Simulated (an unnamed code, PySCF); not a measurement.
# Timings for C3H11BBrN: r²SCAN and more

C3H11BBrN (SMILES C[N+](C)(C)[BH2-]Br) has 17 atoms, and is taken here as neutral and with spin multiplicity 1.

Neighbour distances include: B–Br 1.98 Å, C–N 1.46 to 1.47 Å, B–N 1.65 Å, C–H 1.09 Å. Single points, run with the unnamed code. Each run used 4 threads of an AMD EPYC 9R45 (Zen 5).
- r²SCAN-D4 (def2-SVP, 157 functions; no search from other starts): 0.74 s; energy −2774.14512 hartree
- HF (STO-3G, 54 functions): 0.12 s; energy −2741.46807 hartree

No ratio is drawn from the two times, since the runs differ in settings.

Another geometry was used too. Neighbour distances include: B–Br 1.98 Å, C–N 1.46 to 1.47 Å, B–N 1.64 Å, C–H 1.09 Å. TDDFT calculation with polarisability, run with PySCF 2.14.0 (with in-house routines). Settings: def2-SVPD (229 functions); density fitting; PBE0 (6 singlets and 2 triplets). Result: lowest singlet excitation 6.15 eV, HOMO–LUMO gap 7.01 eV.

The r²SCAN-D4/def2-SVP run was launched with `dft run input.yaml --threads 4 --pin off --max-ram 7830MiB --events-out events.jsonl --progress --plain --runs-dir runs`.

Times are wall-clock times, each measured once on a host shared with other jobs, which makes it rough. The times of the unnamed code are those of a development build of December 2026. Unless noted, its times include a search for a lower state from other starts. The results hold for the settings shown, and need not be converged.
